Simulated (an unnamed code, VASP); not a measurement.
# What PBE and HSE06 cost for AlSi15C16

The system is a supercell of composition AlSi15C16 with a charge of +1 per cell. A run at the HSE06 level (32 atoms, 1×1×1 shifted k mesh) finished in 5.5 min in VASP, with 1 MPI rank on an Intel Xeon Platinum 8259CL (Cascade Lake).

Cell: 32 atoms, edges of 6.188, 6.188 and 10.129 Å, angles of 90°, 90° and 120°, 10.50 Å³ per atom. Single points with forces and stress, run with VASP 6.6.1. Settings: plane waves to 520 eV with PAW (Al, C, Si); no spin polarisation.
- PBE (1×1×1 mesh): 48 s with 1 MPI rank on an Intel Xeon Platinum 8481C (Sapphire Rapids); largest force 0.750 eV/Å
- HSE06 (1×1×1 shifted mesh; PRECFOCK = Fast; symmetry off): 5.5 min with 1 MPI rank on an Intel Xeon Platinum 8259CL (Cascade Lake); largest force 0.183 eV/Å

No ratio is drawn from the two times, since the runs differ in hardware and settings. The time of HSE06 includes a first step with PBE, which took 97 s.

The cell is the same as above. Single points with forces, computed with the unnamed code. Settings: a 1×1×1 shifted k mesh; no spin polarisation. Each one ran with 8 threads of an Arm Neoverse V2.
- PBE (plane waves to 550 eV with PAW (an earlier set)): gap 0.29 eV, largest force 0.022 eV/Å
- r²SCAN (plane waves to 500 eV with PAW (an earlier set)): gap 0.32 eV, largest force 0.051 eV/Å

Each step of the HSE06 run was launched with `mpirun -np 1 vasp_std > vasp.out`.

Times are wall-clock times, each measured once on a shared host, where other jobs can slow it. Gaps lie between the cell's highest filled and lowest empty level on the k mesh. The 1×1×1 mesh is coarse, and a denser one would cost more. Results belong to these settings; their convergence is not shown here.
